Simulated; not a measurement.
# C2H4FLiSi: results and run times by method

C2H4FLiSi (SMILES [Li][Si]1(F)CC1) has 9 atoms, and is taken here as neutral and with spin multiplicity 1. A run at the CCSD(T)/def2-SVP level (89 basis functions) finished in 8.1 s, on 1 thread of an Arm Neoverse V1. Every run below took under ten seconds.

Neighbour distances include: Si–F 1.67 Å, Si–C 1.90 Å, Li–Si 2.45 Å, C–C 1.53 Å. Single points, run with an electronic-structure code. Each run used 1 thread of an Arm Neoverse V1.

| Method | Basis | Energy (hartree) | Correlation energy (hartree) | Wall time | Notes |
| --- | --- | --- | --- | --- | --- |
| MP2 | def2-TZVPP (210 functions) | −474.73088 | −0.75007 | 6.9 s | 8 frozen orbitals |
| CCSD(T) | def2-SVP (89 functions) | −474.27127 | −0.61815 | 8.1 s | 8 frozen orbitals |

No ratio is drawn from the two times, since the runs differ in settings.

Another geometry was used too. Neighbour distances include: Si–F 1.65 Å, Si–C 1.91 Å, Li–Si 2.41 Å, C–C 1.52 Å. Single point, computed with an electronic-structure code. Settings: def2-SVP (89 functions); no search from other starts. r²SCAN-D4 took 3.3 s on 1 thread of an Arm Neoverse V1. Result: energy −475.12440 hartree.

The CCSD(T)/def2-SVP run was launched with `dft run input.yaml --threads 1 --pin off --max-ram 2610MiB --events-out events.jsonl --progress --plain --runs-dir runs`.

Times are wall-clock times, each measured once on a shared host, where other jobs can slow it. The times of the program are those of a development build of December 2026. Unless noted, its times include a search for a lower state from other starts. Results belong to these settings; their convergence is not shown here.
